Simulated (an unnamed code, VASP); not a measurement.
# Al16HO23: results and run times by method

The system is a supercell of composition Al16HO23 with a charge of +1 per cell. A run at the HSE06 level (40 atoms, 1×1×1 shifted k mesh) took 16 min in VASP, with 1 MPI rank on an AMD EPYC 7R43 (Zen 3).

Cell: 40 atoms, edges of 5.139, 10.279 and 10.279 Å, angles of 55.3°, 8.56 Å³ per atom. Single points with forces and stress, computed with VASP 6.6.1. Settings: a 1×1×1 shifted k mesh; no spin polarisation; symmetry off.
- PBEsol (plane waves to 520 eV with PAW (Al, H, O); also fields on a grid): 2.1 min with 1 MPI rank on a virtual AMD Turin; largest force 0.020 eV/Å
- r²SCAN (plane waves to 580 eV with PAW (Al, H, O)): 9.0 min with 1 MPI rank on a virtual AMD Turin; largest force 0.110 eV/Å
- HSE06 (plane waves to 520 eV with PAW (Al, H, O); PRECFOCK = Fast): 16 min with 1 MPI rank on an AMD EPYC 7R43 (Zen 3); largest force 0.157 eV/Å

No ratio to PBEsol is drawn for r²SCAN or HSE06, since the runs differ in hardware or settings. The times of r²SCAN and HSE06 include a first step with PBE, which took 2.0 min and 2.4 min. A busy host probably lengthened the runs of PBEsol and r²SCAN.

The cell is the same as above. Single points with forces, populations and analysis of states, computed with the unnamed code. Settings: a 1×1×1 shifted k mesh; no spin polarisation; symmetry off.
- r²SCAN (plane waves to 500 eV with PAW): gap 7.54 eV, largest force 0.102 eV/Å
- HSE06 (plane waves to 420 eV with PAW): gap 8.57 eV, largest force 0.180 eV/Å

Each step of the HSE06 (VASP) run was launched with `mpirun -np 1 vasp_std > vasp.out`.

Times are wall-clock times, each measured once on a shared host, where other jobs can slow it. Gaps lie between the cell's highest filled and lowest empty level on the k mesh. The 1×1×1 mesh is coarse, and a denser one would cost more. Results belong to these settings; their convergence is not shown here.
